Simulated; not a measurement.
# C5H8OSi at 4 levels of theory: results, times and hardware

C5H8OSi (SMILES OC1=C([SiH3])CC=C1) has 15 atoms, and is taken here as neutral and with spin multiplicity 1. A run at the CCSD(T)/def2-SVP level (142 basis functions) took 15 s, on 2 threads of an Intel Xeon 6975P-C (Granite Rapids). Every run below took under a minute.

Neighbour distances include: Si–C 1.85 Å, C–O 1.35 Å, C–C 1.35 to 1.52 Å, Si–H 1.50 Å. Single points, computed with an electronic-structure code. Each one ran with 2 threads of an Intel Xeon 6975P-C (Granite Rapids).
- PBE0 (def2-SVPD, 211 functions; also forces): 5.4 s; energy −559.32203 hartree, HOMO–LUMO gap 5.42 eV, dipole 0.95 D
- MP2 (def2-TZVPP, 340 functions; 11 frozen orbitals): 10 s; energy −559.03311 hartree, correlation energy −1.16219 hartree
- CCSD(T) (def2-SVP, 142 functions; 11 frozen orbitals): 15 s; energy −558.50713 hartree, correlation energy −1.04195 hartree

No ratio to PBE0/def2-SVPD is drawn for MP2/def2-TZVPP or CCSD(T)/def2-SVP, since the runs differ in settings.

Another geometry was used too. Neighbour distances include: Si–C 1.86 Å, C–O 1.35 Å, C–C 1.34 to 1.50 Å, Si–H 1.47 Å. Single point, computed with an electronic-structure code. Settings: def2-SVP (142 functions); no search from other starts. r²SCAN-D4 took 1.6 s on 2 threads of an Intel Xeon 6975P-C (Granite Rapids). Result: energy −559.55571 hartree, HOMO–LUMO gap 3.85 eV.

The CCSD(T)/def2-SVP run was launched with `dft run input.yaml --threads 2 --pin off --max-ram 5220MiB --events-out events.jsonl --progress --plain --runs-dir runs`.

Each time is the wall time of a single run on a shared host, where other jobs can slow it. The times of the program are those of a development build of December 2026. Unless noted, its times include a search for a lower state from other starts. Results belong to these settings; their convergence is not shown here.
